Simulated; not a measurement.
# GeNH2O: results and run times by method

GeNH2O (SMILES [OH2+][N+]#[Ge-]) has 5 atoms, and is taken here with a charge of +1 and with spin multiplicity 1. A run at the r²SCAN-D4/def2-SVP level (70 basis functions) took 1.0 s, on 1 thread of an Intel Xeon 6975P-C (Granite Rapids). Every run below took under ten seconds.

Neighbour distances: Ge–N 1.66 Å, N–O 1.46 Å, O–H 0.99 Å. Single points, run with an electronic-structure code. Hardware for each run: 1 thread of an Intel Xeon 6975P-C (Granite Rapids).

| Method | Basis | Energy (hartree) | HOMO–LUMO gap (eV) | Wall time | Notes |
| --- | --- | --- | --- | --- | --- |
| r²SCAN-D4 | def2-SVP (70 functions) | −2207.34516 | 4.87 | 1.0 s | no search from other starts |
| HF | STO-3G (30 functions) | −2180.20925 | – | 0.14 s |  |

No ratio is drawn from the two times, since the runs differ in settings.

The r²SCAN-D4/def2-SVP run was launched with `dft run input.yaml --threads 1 --pin off --max-ram 2610MiB --events-out events.jsonl --progress --plain --runs-dir runs`.

Times are wall-clock times, each measured once on a host shared with other jobs, which makes it rough. The program was a development build of December 2026, and later builds may differ in speed. Unless noted, its times include a search for a lower state from other starts. The results hold for the settings shown, and need not be converged.
